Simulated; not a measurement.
# CH7AlSi2: results and run times by method

CH7AlSi2 has 11 atoms, and is taken here as neutral and with spin multiplicity 1. A run at the CCSD(T)/def2-TZVPP level (255 basis functions) finished in 11 min, on 2 threads of an Arm Neoverse V1.

Neighbour distances include: Al–Si 2.32 to 2.58 Å, Si–C 1.81 to 1.89 Å, Al–C 2.03 Å, Si–H 1.48 to 1.59 Å. Single points, computed with an electronic-structure code. Each run used 2 threads of an Arm Neoverse V1.

| Method | Basis | Energy (hartree) | Correlation energy (hartree) | HOMO–LUMO gap (eV) | Dipole (D) | Wall time | Notes |
| --- | --- | --- | --- | --- | --- | --- | --- |
| BLYP-D4 | def2-TZVPP (255 functions) | −863.70391 | – | 3.56 | – | 4.5 s |  |
| revPBE-D4 | def2-TZVPP (255 functions) | −863.56550 | – | 3.61 | – | 4.2 s |  |
| B97M-V | def2-TZVPP (255 functions) | −863.52838 | – | 3.92 | – | 18 s |  |
| r²SCAN-D4 | def2-TZVPP (255 functions) | −863.62173 | – | 4.00 | 1.13 | 11 s | also forces |
| HSE06-D4 | def2-TZVPP (255 functions) | −863.29988 | – | 4.52 | – | 7.0 s |  |
| PBE0-D4 | def2-TZVPP (255 functions) | −863.32265 | – | 5.28 | – | 6.5 s |  |
| ωB97X-V | def2-TZVPP (255 functions) | −863.58046 | – | 9.37 | – | 17 s |  |
| B2PLYP | def2-TZVPP (255 functions) | −863.31674 | – | – | – | 11 s | 16 frozen orbitals |
| MP2 | def2-QZVPP (477 functions) | −862.27854 | −0.54126 | – | – | 39 s | 16 frozen orbitals |
| RPA@PBE | def2-TZVPP (255 functions) | −862.60194 | −0.95107 | – | – | 9.0 s | 16 frozen orbitals |
| CCSD(T) | def2-TZVPP (255 functions) | −862.29793 | −0.58729 | – | – | 11 min | 16 frozen orbitals |

With matching settings and hardware, B2PLYP/def2-TZVPP took about 2.4 times as long as BLYP-D4/def2-TZVPP, RPA@PBE/def2-TZVPP about 2.0 times and CCSD(T)/def2-TZVPP about 140 times. No ratio to BLYP-D4/def2-TZVPP is drawn for r²SCAN-D4/def2-TZVPP or MP2/def2-QZVPP, since the runs differ in settings.

The CCSD(T)/def2-TZVPP run was launched with `dft run in.yaml --threads 2 --pin off --events-out ev --progress --plain --max-ram 4352MiB`.

Times are wall-clock times, each measured once on a host shared with other jobs, which makes it rough. The program was a development build of December 2026, and later builds may differ in speed. Unless noted, its times include a search for a lower state from other starts. The results hold for the settings shown, and need not be converged.
